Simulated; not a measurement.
# Timings for AuCu2: PBE, PBE0 and more

AuCu2 has 3 atoms, and is taken here with a charge of −1 and with spin multiplicity 3, which need not be its ground state. A run at the PBE0-D4/def2-TZVPD level (139 basis functions) took 5.5 s, on 4 threads of an Arm Neoverse V2.

Neighbour distances: Au–Cu 2.54 Å, Cu–Cu 2.33 Å. Single points, run with an electronic-structure code. Settings: def2-TZVPD (139 functions); unrestricted; no search from other starts; core potential. Hardware for each run: 4 threads of an Arm Neoverse V2.

| Method | Energy (hartree) | Wall time | Notes |
| --- | --- | --- | --- |
| PBE-D4 | −3416.43591 | 3.0 s | started from an earlier run |
| r²SCAN-D4 | −3416.90109 | 7.0 s | started from an earlier run |
| PBE0-D4 | −3416.36394 | 5.5 s |  |

No ratio to PBE-D4 is drawn for r²SCAN-D4 or PBE0-D4, because of different settings or a start from an earlier run. The highest filled level lies above zero in at least one run, where the extra charge is then held only by the finite basis.

The PBE0-D4 run was launched with `dft run in.yaml --threads 4 --pin off --events-out ev --progress --plain --max-ram 3916MiB`.

Times are wall-clock times, each measured once on a host shared with other jobs, which makes it rough. The times of the program are those of a development build of December 2026. The results hold for the settings shown, and need not be converged.
